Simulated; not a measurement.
# What PBE and CCSD(T) cost for C3H10Ga

C3H10Ga has 14 atoms, and is taken here as neutral and with spin multiplicity 2. A run at the CCSD(T)/def2-TZVPP level (281 basis functions) needed 9.5 s, on one NVIDIA H100 GPU and 4 threads of an AMD EPYC 7R13 (Zen 3).

Neighbour distances: Ga–C 1.95 to 1.97 Å, C–H 1.09 Å, H–H 0.75 Å. No bond of normal length joins H2 and C3H8Ga, which come within 2.88 Å. Single points, run with an electronic-structure code. Settings: unrestricted.

| Method | Basis | Energy (hartree) | Correlation energy (hartree) | Wall time | Hardware | Notes |
| --- | --- | --- | --- | --- | --- | --- |
| LDA | def2-TZVPP (281 functions) | −2040.92438 | – | 2.4 s | 4 threads, AMD EPYC 7R13 (Zen 3) |  |
| PBE-D4 | def2-TZVPP (281 functions) | −2044.68125 | – | 3.8 s | 4 threads, AMD EPYC 7R13 (Zen 3) |  |
| B97M-V | def2-TZVPP (281 functions) | −2044.78236 | – | 14 s | 4 threads, AMD EPYC 7R13 (Zen 3) |  |
| r²SCAN-D4 | def2-TZVPP (281 functions) | −2045.06690 | – | 7.5 s | 4 threads, AMD EPYC 7R13 (Zen 3) |  |
| HF | STO-3G (43 functions) | −2018.94007 | – | 5.5 s | 4 threads, AMD EPYC 7R13 (Zen 3) |  |
| B3LYP-D4 | def2-TZVPP (281 functions) | −2045.23187 | – | 7.0 s | 4 threads, AMD EPYC 7R13 (Zen 3) |  |
| PBE0-D4 | def2-TZVPP (281 functions) | −2044.74869 | – | 8.0 s | 4 threads, AMD EPYC 7R13 (Zen 3) |  |
| ωB97M-V | def2-TZVPP (281 functions) | −2044.95452 | – | 16 s | 4 threads, AMD EPYC 7R13 (Zen 3) |  |
| B2PLYP | def2-TZVPP (281 functions) | −2044.66279 | – | 9.5 s | 4 threads, AMD EPYC 7R13 (Zen 3) | 12 frozen orbitals |
| MP2 | def2-QZVPP (560 functions) | −2043.74544 | −1.05099 | 6.0 s | 1 × NVIDIA H100 + 4 threads, AMD EPYC 7R13 (Zen 3) | 12 frozen orbitals |
| RPA@PBE | def2-TZVPP (281 functions) | −2043.90787 | −1.31587 | 12 s | 4 threads, AMD EPYC 7R13 (Zen 3) | 12 frozen orbitals |
| CCSD(T) | def2-TZVPP (281 functions) | −2043.49655 | −0.84844 | 9.5 s | 1 × NVIDIA H100 + 4 threads, AMD EPYC 7R13 (Zen 3) | 12 frozen orbitals |

No ratio to PBE-D4/def2-TZVPP is drawn for the higher levels, because of different hardware or settings or searches for a lower state. ⟨S²⟩ of the unrestricted determinant reaches 1.53, against 0.75 for a pure spin state. A busy host probably lengthened the run of HF/STO-3G.

Neighbour distances at the start: Ga–C 1.93 to 1.96 Å, C–H 1.09 to 1.10 Å, H–H 0.54 Å. No bond of normal length joins H2 and C3H8Ga, which come within 1.84 Å. Geometry optimisation, computed with an electronic-structure code. Settings: def2-TZVP (201 functions); unrestricted. PBE0-D4 took 90 s on one NVIDIA H100 GPU and 4 threads of an AMD EPYC 7R13 (Zen 3). Result: energy −2044.74542 hartree, dipole 0.23 D.

The CCSD(T)/def2-TZVPP run was launched with `dft run in.yaml --threads 4 --pin off --events-out ev --progress --plain --max-ram 46080MiB --backend cuda --devices 0, --max-vram 37GiB`.

Each time is the wall time of a single run on a shared host, where other jobs can slow it. Other jobs may have used the GPU too. The program was a development build of December 2026, and later builds may differ in speed. Unless noted, its times include a search for a lower state from other starts. The results hold for the settings shown, and need not be converged.
